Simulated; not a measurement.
# The cost of calculations on ZnGaGeH3

ZnGaGeH3 has 6 atoms, and is taken here as neutral and with spin multiplicity 1. A run at the CCSD(T)/def2-TZVP level (162 basis functions) finished in 2.0 min, on 2 threads of an Arm Neoverse V2. Every run below took under five minutes.

Neighbour distances include: Ga–Ge 2.49 Å, Zn–Ge 2.36 Å, Zn–Ga 3.00 Å, Ge–H 1.62 Å. Single points, computed with an electronic-structure code. Each one ran with 2 threads of an Arm Neoverse V2.
- r²SCAN-D4 (def2-SVP, 110 functions; no search from other starts): 2.6 s; energy −5782.22141 hartree, HOMO–LUMO gap 2.17 eV
- HF (STO-3G, 57 functions): 6.3 s; energy −5711.58835 hartree

No cost ratio is given, since the runs differ in settings.

Another geometry was used too. Neighbour distances include: Ga–Ge 2.50 Å, Zn–Ge 2.35 Å, Zn–Ga 2.92 Å, Ge–H 1.59 Å. Single point, run with an electronic-structure code. Settings: def2-TZVP (162 functions). CCSD(T) (23 frozen orbitals) took 2.0 min on 2 threads of an Arm Neoverse V2. Result: energy −5779.22532 hartree, correlation energy −1.11319 hartree.

The CCSD(T)/def2-TZVP run was launched with `dft run input.yaml --threads 2 --pin off --max-ram 4350MiB --events-out events.jsonl --progress --plain --runs-dir runs`.

Times are wall-clock times, each measured once on a host shared with other jobs, which makes it rough. The times of the program are those of a development build of December 2026. Unless noted, its times include a search for a lower state from other starts. The results hold for the settings shown, and need not be converged.
